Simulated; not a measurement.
# The cost of calculations on W2O5

W2O5 has 7 atoms, and is taken here with a charge of −1 and with spin multiplicity 2. A run at the RPA@PBE/def2-TZVPD level (286 basis functions) took 27 s, on 4 threads of an Arm Neoverse V2, building on an earlier run.

Neighbour distances: W–W 2.73 Å, W–O 1.75 to 2.08 Å. Single points, computed with an electronic-structure code. Settings: def2-TZVPD (286 functions); unrestricted; no search from other starts; core potential; started from an earlier run. Each run used 4 threads of an Arm Neoverse V2.

| Method | Energy (hartree) | Correlation energy (hartree) | Wall time | Notes |
| --- | --- | --- | --- | --- |
| PBE-D4 | −510.59556 | – | 12 s | also forces |
| r²SCAN-D4 | −510.76081 | – | 55 s |  |
| HSE06-D4 | −510.40190 | – | 59 s |  |
| PBE0-D4 | −510.41856 | – | 38 s |  |
| ωB97M-V | −510.55224 | – | 2.6 min |  |
| PBE-QIDH | −510.11324 | – | 40 s | 5 frozen orbitals |
| MP2 | −509.56362 | −2.04905 | 23 s | 5 frozen orbitals |
| RPA@PBE | −510.24431 | −2.90441 | 27 s | 5 frozen orbitals |

No ratio to PBE-D4 is drawn for the higher levels, since the runs differ in settings. ⟨S²⟩ of the unrestricted determinant reaches 1.30, against 0.75 for a pure spin state.

The RPA@PBE run was launched with `dft run in.yaml --threads 4 --pin off --events-out ev --progress --plain --max-ram 4787MiB`.

Each time is the wall time of a single run on a shared host, where other jobs can slow it. The program was a development build of December 2026, and later builds may differ in speed. Results belong to these settings; their convergence is not shown here.
